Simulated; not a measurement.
# What r²SCAN and CCSD(T) cost for CHLiO

CHLiO has 4 atoms, and is taken here as neutral and with spin multiplicity 1. A run at the CCSD(T)/def2-TZVPP level (95 basis functions) took 2.1 s, on 1 thread of an Intel Xeon Platinum 8375C (Ice Lake).

Neighbour distances: C–O 1.13 Å, Li–O 2.11 Å, Li–H 1.61 Å. Single points, computed with an electronic-structure code. Each one ran with 1 thread of an Intel Xeon Platinum 8375C (Ice Lake).
- PBE0 (def2-TZVPD, 103 functions; also forces): 1.6 s; energy −121.28995 hartree, HOMO–LUMO gap 2.83 eV, dipole 6.59 D
- CCSD(T) (def2-TZVPP, 95 functions; 2 frozen orbitals): 2.1 s; energy −121.22326 hartree, correlation energy −0.44226 hartree

No ratio is drawn from the two times, since the runs differ in settings.

Another geometry was used too. Neighbour distances: C–O 1.12 Å, Li–O 1.88 Å, Li–H 1.39 Å. Single point, run with an electronic-structure code. Settings: def2-SVP (42 functions); no search from other starts. r²SCAN-D4 took 0.76 s on 1 thread of an Intel Xeon Platinum 8375C (Ice Lake). Result: energy −121.21830 hartree.

The CCSD(T)/def2-TZVPP run was launched with `dft run input.yaml --threads 1 --pin off --max-ram 2610MiB --events-out events.jsonl --progress --plain --runs-dir runs`.

Times are wall-clock times, each measured once on a shared host, where other jobs can slow it. The times of the program are those of a development build of December 2026. Unless noted, its times include a search for a lower state from other starts. The results hold for the settings shown, and need not be converged.
